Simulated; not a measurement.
# The cost of calculations on CH3BBrFSi

CH3BBrFSi (SMILES B=C[SiH](F)Br) has 8 atoms, and is taken here as neutral and with spin multiplicity 1. A run at the r²SCAN-D4/def2-SVP level (107 basis functions) finished in 2.0 s, on 2 threads of an Arm Neoverse V1. Every run below took under ten seconds.

Neighbour distances include: Si–Br 2.22 Å, Si–F 1.61 Å, Si–C 1.86 Å, B–C 1.38 Å. Single points, computed with an electronic-structure code. Each one ran with 2 threads of an Arm Neoverse V1.

| Method | Basis | Energy (hartree) | Wall time | Notes |
| --- | --- | --- | --- | --- |
| r²SCAN-D4 | def2-SVP (107 functions) | −3027.65814 | 2.0 s | no search from other starts |
| HF | STO-3G (45 functions) | −2991.82688 | 0.24 s |  |

No cost ratio is given, since the runs differ in settings.

The r²SCAN-D4/def2-SVP run was launched with `dft run input.yaml --threads 2 --pin off --max-ram 4350MiB --events-out events.jsonl --progress --plain --runs-dir runs`.

Each time is the wall time of a single run on a shared host, where other jobs can slow it. The program was a development build of December 2026, and later builds may differ in speed. Unless noted, its times include a search for a lower state from other starts. Results belong to these settings; their convergence is not shown here.
